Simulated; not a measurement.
The cost of calculations on GaSiNH5Br

GaSiNH5Br (SMILES [GaH2][NH][SiH2]Br) has 9 atoms, and is taken here as neutral and with spin multiplicity 1. A run at the CCSD(T)/def2-TZVPP level (239 basis functions) finished in 4.1 min, on 4 threads of an Arm Neoverse V2. Every run below took under five minutes.

Neighbour distances include: Si–Br 2.24 Å, Ga–N 1.84 Å, Si–N 1.70 Å, Ga–H 1.56 Å. Single points, run with an electronic-structure code. Each run used 4 threads of an Arm Neoverse V2.

Method     Basis                       Energy (hartree)  Correlation energy (hartree)  HOMO–LUMO gap (eV)  Dipole (D)  Wall time  Notes
LDA        def2-TZVPP (239 functions)  −4838.15067       –                             4.51                –           1.4 s
BLYP-D4    def2-TZVPP (239 functions)  −4846.46220       –                             4.49                –           2.6 s
B97M-V     def2-TZVPP (239 functions)  −4845.46915       –                             5.01                –           12 s
r²SCAN-D4  def2-TZVPP (239 functions)  −4846.30011       –                             5.16                2.24        6.5 s      also forces
HSE06-D4   def2-TZVPP (239 functions)  −4845.64062       –                             5.86                –           5.5 s
PBE0-D4    def2-TZVPP (239 functions)  −4845.64690       –                             6.62                –           4.8 s
ωB97X-V    def2-TZVPP (239 functions)  −4845.90669       –                             10.88               –           11 s
PBE-QIDH   def2-TZVPP (239 functions)  −4844.90604       –                             –                   –           8.0 s      24 frozen orbitals
MP2        def2-QZVPP (455 functions)  −4843.62257       −1.43209                      –                   –           29 s       24 frozen orbitals
RPA@PBE    def2-TZVPP (239 functions)  −4843.36136       −1.34789                      –                   –           6.0 s      24 frozen orbitals
CCSD(T)    def2-TZVPP (239 functions)  −4842.99025       −0.90208                      –                   –           4.1 min    24 frozen orbitals

On like hardware and at like settings, PBE-QIDH/def2-TZVPP took about 5.5 times as long as LDA/def2-TZVPP, RPA@PBE/def2-TZVPP about 4.2 times and CCSD(T)/def2-TZVPP about 170 times. No ratio to LDA/def2-TZVPP is drawn for r²SCAN-D4/def2-TZVPP or MP2/def2-QZVPP, since the runs differ in settings.

The CCSD(T)/def2-TZVPP run was launched with:
    dft run in.yaml --threads 4 --pin off --events-out ev --progress --plain --max-ram 10444MiB

Times are wall-clock times, each measured once on a host shared with other jobs, which makes it rough. The times of the program are those of a development build of December 2026. Unless noted, its times include a search for a lower state from other starts. Results belong to these settings; their convergence is not shown here.
